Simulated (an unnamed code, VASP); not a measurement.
How long does r²SCAN take for Na2PtH6?

The system is a crystal of composition Na2PtH6. A relaxation of cell and atoms at the r²SCAN+rVV10 level (9 atoms, 6×8×8 k mesh) took 5.7 min in the unnamed code, on 4 threads of an Arm Neoverse V2.

Starting cell: 9 atoms, space group Amm2, edges of 3.641, 8.003 and 8.003 Å, angles of 24.2°, 90° and 90°, 10.62 Å³ per atom. Relaxation of cell and atoms, computed with the unnamed code. Settings: plane waves to 500 eV with PAW; a 6×8×8 k mesh; no spin polarisation. r²SCAN+rVV10 took 5.7 min on 4 threads of an Arm Neoverse V2. Result: relaxed volume 11.10 Å³/atom, no gap.

Starting cell: 9 atoms, space group Amm2, edges of 3.364, 9.159 and 9.159 Å, angles of 19.8°, 90° and 90°, 10.62 Å³ per atom. Relaxation of cell and atoms, computed with VASP 6.6.1. Settings: plane waves to 500 eV with PAW (H, Na_pv, Pt); a 6×6×6 k mesh; no spin polarisation; PBEsol with 1 MPI rank on an Intel Xeon. Result: relaxed volume 10.54 Å³/atom, no gap.

The r²SCAN+rVV10 run was launched with:
    dft run input.yaml --threads 4 --pin off --max-ram 4608MiB --backend cpu --events-out ev --progress --plain --runs-dir out

Times are wall-clock times, each measured once on a shared host, where other jobs can slow it. The unnamed code was a development build of December 2026, and later builds may differ in speed. The results hold for the settings shown, and need not be converged.
